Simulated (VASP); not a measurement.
# Timings for CdSeS3: PBE and r²SCAN

The system is a crystal of composition CdSeS3. A relaxation of cell and atoms at the r²SCAN level (5 atoms, 8×8×8 k mesh) took 11 min in VASP, with 1 MPI rank on an Intel Xeon (Emerald Rapids).

Starting cell: 5 atoms, space group Pm-3m, edges of 4.864 Å, angles of 90°, 23.01 Å³ per atom. Relaxations of cell and atoms, computed with VASP 6.6.1. Settings: an 8×8×8 k mesh; no spin polarisation.

| Method | Basis | Relaxed volume (Å³/atom) | Gap (eV) | Wall time | Hardware |
| --- | --- | --- | --- | --- | --- |
| PBE | PAW (Cd, S, Se), 500 eV | 22.22 | none | 1.9 min | 1 MPI rank, Intel Xeon |
| r²SCAN | PAW (Cd, S, Se), 550 eV | 21.61 | none | 11 min | 1 MPI rank, Intel Xeon (Emerald Rapids) |

No cost ratio is given, since the runs differ in hardware and settings. The time of r²SCAN includes a first relaxation with PBE, which took 93 s.

Each step of the r²SCAN run was launched with `mpirun -np 1 vasp_std > vasp.out`.

Times are wall-clock times, each measured once on a host shared with other jobs, which makes it rough. The results hold for the settings shown, and need not be converged.
